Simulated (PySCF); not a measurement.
# How long does PBE0 take for C6H13N2?

C6H13N2 (SMILES C=NC1C[N+](C)(C)C1) has 21 atoms, and is taken here with a charge of +1 and with spin multiplicity 1. An NMR calculation at the PBE0/pcSseg-1 level (201 basis functions) finished in 64 s in PySCF, on 1 thread of an Arm Neoverse N1.

Neighbour distances: C–N 1.27 to 1.52 Å, C–C 1.54 Å, C–H 1.10 to 1.11 Å. NMR calculations, computed with PySCF 2.14.0 (with in-house routines). Settings: pcSseg-1 (201 functions); density fitting. Each one ran with 1 thread of an Arm Neoverse N1.

| Method | Mean C shielding (ppm) | Mean H shielding (ppm) | HOMO–LUMO gap (eV) | Wall time | Notes |
| --- | --- | --- | --- | --- | --- |
| KT3 | 104.0 | 27.02 | 4.87 | 77 s |  |
| PBE0 | 103.3 | 26.94 | 7.26 | 64 s | also field gradients |

No ratio is drawn from the two times, since the runs differ in settings.

Each time is the wall time of a single run on a shared host, where other jobs can slow it. The results hold for the settings shown, and need not be converged.
